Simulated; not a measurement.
# Timings for Ge2O4: PBE, CCSD(T) and more

Ge2O4 has 6 atoms, and is taken here as neutral and with spin multiplicity 1. A run at the CCSD(T)/def2-SVP level (120 basis functions) needed 19 s, on 4 threads of an Arm Neoverse V2, building on an earlier run. Every run below took under a minute.

Neighbour distances: Ge–O 1.84 Å, O–O 1.45 Å. Single points, run with an electronic-structure code. Settings: no search from other starts; started from an earlier run. Each one ran with 4 threads of an Arm Neoverse V2.
- BLYP-D4 (def2-TZVP, 220 functions): 2.6 s; energy −4455.07497 hartree, HOMO–LUMO gap 2.28 eV
- PBE-D4 (def2-TZVP, 220 functions; also forces): 3.0 s; energy −4454.03439 hartree, HOMO–LUMO gap 2.29 eV
- r²SCAN-D4 (def2-TZVP, 220 functions): 5.5 s; energy −4454.77124 hartree, HOMO–LUMO gap 2.66 eV
- HF (def2-TZVP, 220 functions): 3.2 s; energy −4450.16079 hartree, HOMO–LUMO gap 10.92 eV
- PBE0-D4 (def2-TZVP, 220 functions): 4.8 s; energy −4454.08671 hartree, HOMO–LUMO gap 4.56 eV
- CCSD(T) (def2-SVP, 120 functions; 22 frozen orbitals): 19 s; energy −4450.44537 hartree, correlation energy −1.20319 hartree

No ratio to PBE-D4/def2-TZVP is drawn for r²SCAN-D4/def2-TZVP, PBE0-D4/def2-TZVP or CCSD(T)/def2-SVP, since the runs differ in settings.

The CCSD(T)/def2-SVP run was launched with `dft run in.yaml --threads 4 --pin off --events-out ev --progress --plain --max-ram 4787MiB`.

Times are wall-clock times, each measured once on a host shared with other jobs, which makes it rough. The program was a development build of December 2026, and later builds may differ in speed. The results hold for the settings shown, and need not be converged.
